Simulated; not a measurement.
# How long does CCSD(T) take for C2H2BFLi?

C2H2BFLi has 7 atoms, and is taken here with a charge of +1 and with spin multiplicity 1. A run at the CCSD(T)/def2-TZVP level (150 basis functions) finished in 31 s, on 1 thread of an Arm Neoverse V2.

Neighbour distances include: B–F 1.39 Å, C–C 1.38 Å, Li–F 1.76 Å, B–C 1.44 Å. Single points, run with an electronic-structure code. Each one ran with 1 thread of an Arm Neoverse V2.

| Method | Basis | Energy (hartree) | Correlation energy (hartree) | HOMO–LUMO gap (eV) | Wall time | Notes |
| --- | --- | --- | --- | --- | --- | --- |
| PBE0 | def2-TZVPD (186 functions) | −209.25767 | – | 7.18 | 5.4 s | also forces |
| CCSD(T) | def2-TZVP (150 functions) | −209.09282 | −0.71079 | – | 31 s | 4 frozen orbitals |

No cost ratio is given, since the runs differ in settings.

Another geometry was used too. Neighbour distances include: B–F 1.39 Å, C–C 1.37 Å, Li–F 1.69 Å, B–C 1.47 Å. Single point, run with an electronic-structure code. Settings: def2-SVP (75 functions); no search from other starts. r²SCAN-D4 took 1.7 s on 1 thread of an Arm Neoverse V2. Result: energy −209.15519 hartree.

The CCSD(T)/def2-TZVP run was launched with `dft run input.yaml --threads 1 --pin off --max-ram 2610MiB --events-out events.jsonl --progress --plain --runs-dir runs`.

Times are wall-clock times, each measured once on a shared host, where other jobs can slow it. The times of the program are those of a development build of December 2026. Unless noted, its times include a search for a lower state from other starts. Results belong to these settings; their convergence is not shown here.
